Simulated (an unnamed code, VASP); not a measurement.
# Cd16Te3Se13 at 2 levels of theory: results, times and hardware

The system is a periodic cell of composition Cd16Te3Se13. A run at the HSE06 level (64 atoms, 1×1×1 k mesh) needed 54 s in the unnamed code, on one NVIDIA GB200 GPU and 8 threads of an Arm Neoverse V2.

Cell: 64 atoms, space group P1, edges of 12.314 Å, angles of 90°, 29.18 Å³ per atom. Single point with forces, populations and analysis of states, run with the unnamed code. Settings: plane waves to 420 eV with PAW; a 1×1×1 k mesh; no spin polarisation. HSE06 took 54 s on one NVIDIA GB200 GPU and 8 threads of an Arm Neoverse V2. Result: gap 1.43 eV, largest force 0.052 eV/Å.

The cell is the same as above. Single point with forces, stress and fields on a grid, computed with VASP 6.6.1. Settings: plane waves to 500 eV with PAW (Cd, Se, Te); a 1×1×1 shifted k mesh; no spin polarisation; symmetry off; PBEsol with 1 MPI rank on an Intel Xeon Platinum 8259CL (Cascade Lake). Result: gap 1.51 eV, pressure 0.3 GPa, largest force 0.022 eV/Å.

The HSE06 run was launched with `dft run in.yaml --threads 8 --pin off --max-ram 118750MiB --runs-dir r --events-out ev --progress --plain --backend cuda --devices 0, --max-vram 170GiB`.

Times are wall-clock times, each measured once on a host shared with other jobs, which makes it rough. Other jobs may have used the GPU too. The times of the unnamed code are those of a development build of December 2026. Gaps are read on the k mesh, which can miss the band edges. Results belong to these settings; their convergence is not shown here.
